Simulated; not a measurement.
# How long does CCSD(T) take for CH3AlBN?

CH3AlBN has 7 atoms, and is taken here as neutral and with spin multiplicity 1. A run at the CCSD(T)/def2-TZVPP level (177 basis functions) needed 79 s, on 2 threads of an Intel Xeon Platinum 8259CL (Cascade Lake). Every run below took under five minutes.

Neighbour distances include: Al–N 1.77 Å, Al–C 1.98 Å, Al–B 2.36 Å, B–C 1.37 Å. Single points, computed with an electronic-structure code. Settings: def2-TZVPP (177 functions). Hardware for each run: 2 threads of an Intel Xeon Platinum 8259CL (Cascade Lake).

| Method | Energy (hartree) | Correlation energy (hartree) | HOMO–LUMO gap (eV) | Wall time | Notes |
| --- | --- | --- | --- | --- | --- |
| PBE-D4 | −361.52331 | – | – | 6.0 s |  |
| r²SCAN-D4 | −361.71320 | – | – | 9.5 s |  |
| B3LYP-D4 | −361.84476 | – | – | 6.0 s |  |
| PBE0-D4 | −361.54175 | – | 2.10 | 6.0 s |  |
| ωB97M-V | −361.74096 | – | – | 27 s |  |
| CCSD(T) | −361.13506 | −0.62317 | – | 79 s | 8 frozen orbitals |

With matching settings and hardware, r²SCAN-D4 took about 1.6 times as long as PBE-D4, ωB97M-V about 4.5 times and CCSD(T) about 13 times. The T1 diagnostic reaches 0.081, so coupled cluster is less dependable here than usual.

The CCSD(T) run was launched with `dft run in.yaml --threads 2 --pin off --events-out ev --progress --plain --max-ram 4352MiB`.

Times are wall-clock times, each measured once on a shared host, where other jobs can slow it. The program was a development build of December 2026, and later builds may differ in speed. Unless noted, its times include a search for a lower state from other starts. Results belong to these settings; their convergence is not shown here.
